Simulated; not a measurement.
# How long does PBE0 take for Ag2Br?

Ag2Br has 3 atoms, and is taken here as neutral and with spin multiplicity 2. A run at the PBE0-D4/def2-TZVP level (128 basis functions) took 3.5 s, on 4 threads of an Arm Neoverse V2, building on an earlier run.

Neighbour distances: Ag–Br 2.53 Å. Single points, run with an electronic-structure code. Settings: def2-TZVP (128 functions); unrestricted; no search from other starts; core potential; started from an earlier run. Each one ran with 4 threads of an Arm Neoverse V2.

| Method | Energy (hartree) | Dipole (D) | Wall time | Notes |
| --- | --- | --- | --- | --- |
| PBE-D4 | −2867.82121 | 0.09 | 2.5 s | also forces |
| revPBE-D4 | −2868.08171 | – | 2.2 s |  |
| B97M-V | −2867.69920 | – | 10 s |  |
| r²SCAN-D4 | −2868.25939 | – | 5.5 s |  |
| PBE0-D4 | −2867.86980 | – | 3.5 s |  |

No ratio to PBE-D4 is drawn for B97M-V, r²SCAN-D4 or PBE0-D4, since the runs differ in settings.

The PBE0-D4 run was launched with `dft run in.yaml --threads 4 --pin off --events-out ev --progress --plain --max-ram 3916MiB`.

Each time is the wall time of a single run on a shared host, where other jobs can slow it. The program was a development build of December 2026, and later builds may differ in speed. The results hold for the settings shown, and need not be converged.
